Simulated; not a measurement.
# TiI4: results and run times by method

The system is a crystal of composition TiI4. A relaxation of cell and atoms at the r²SCAN+rVV10 level (5 atoms, 8×8×8 k mesh) finished in 4.8 min, on 2 threads of an Arm Neoverse V1.

Starting cell: 5 atoms, space group I4/m, edges of 7.050 Å, angles of 93.4°, 93.4° and 151.9°, 31.98 Å³ per atom. Relaxation of cell and atoms, computed with an electronic-structure code. Further output: fields on a grid. Settings: plane waves to 500 eV with PAW; an 8×8×8 k mesh; no spin polarisation. r²SCAN+rVV10 took 4.8 min on 2 threads of an Arm Neoverse V1. Result: relaxed volume 33.33 Å³/atom, gap 0.24 eV.

Starting cell: 5 atoms, space group I4/m, edges of 6.691 Å, angles of 99.2°, 99.2° and 132.8°, 40.30 Å³ per atom. Relaxation of cell and atoms, run with an electronic-structure code. Settings: plane waves to 420 eV with PAW; a 6×6×6 k mesh; no spin polarisation. PBEsol took 1.9 min on 2 threads of an Arm Neoverse V2. Result: relaxed volume 31.98 Å³/atom, gap 0.01 eV.

The r²SCAN+rVV10 run was launched with `dft run input.yaml --threads 2 --pin off --max-ram 2211MiB --backend cpu --events-out ev --progress --plain --runs-dir out`.

Times are wall-clock times, each measured once on a host shared with other jobs, which makes it rough. The times of the program are those of a development build of December 2026. Gaps are read on the k mesh, which can miss the band edges. Results belong to these settings; their convergence is not shown here.
